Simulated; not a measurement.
# CNiO2: results and run times by method

CNiO2 has 4 atoms, and is taken here as neutral and with spin multiplicity 1. A run at the PBE0-D4/def2-SVPD level (100 basis functions) finished in 2.3 s, on 4 threads of an Intel Xeon at 2.5 GHz (Skylake/Cascade Lake). Every run below took under a minute.

Neighbour distances: Ni–O 1.81 Å, Ni–C 1.84 Å, C–O 1.18 to 1.26 Å. Single points, computed with an electronic-structure code. Each run used 4 threads of an Intel Xeon at 2.5 GHz (Skylake/Cascade Lake).

| Method | Basis | Energy (hartree) | Wall time | Notes |
| --- | --- | --- | --- | --- |
| LDA | def2-TZVPPD | −1692.94307 | 9.8 s |  |
| PBE-D4 | def2-TZVPPD | −1696.55903 | 15 s |  |
| r²SCAN-D4 | def2-TZVPPD | −1696.86255 | 6.7 s |  |
| B3LYP-D4 | def2-TZVPPD | −1697.00322 | 6.2 s |  |
| PBE0-D4 | def2-SVPD (100 functions) | −1696.08274 | 2.3 s |  |
| ωB97M-V | def2-TZVPPD | −1696.81755 | 14 s |  |
| B2PLYP | def2-TZVPPD | −1696.68605 | 18 s | 8 frozen orbitals |

On like hardware and at like settings, r²SCAN-D4/def2-TZVPPD took about 0.45 times as long as PBE-D4/def2-TZVPPD, ωB97M-V/def2-TZVPPD about as long and B2PLYP/def2-TZVPPD about 1.2 times. A ratio under one can come from fewer iterations or a quieter host. No ratio to PBE-D4/def2-TZVPPD is drawn for PBE0-D4/def2-SVPD, since the runs differ in settings.

The PBE0-D4/def2-SVPD run was launched with `dft run input.yaml --threads 4 --pin off --max-ram 10240MiB --backend cpu --events-out ev --progress --plain --runs-dir out`.

Each time is the wall time of a single run on a shared host, where other jobs can slow it. The program was a development build of December 2026, and later builds may differ in speed. Unless noted, its times include a search for a lower state from other starts. Results belong to these settings; their convergence is not shown here.
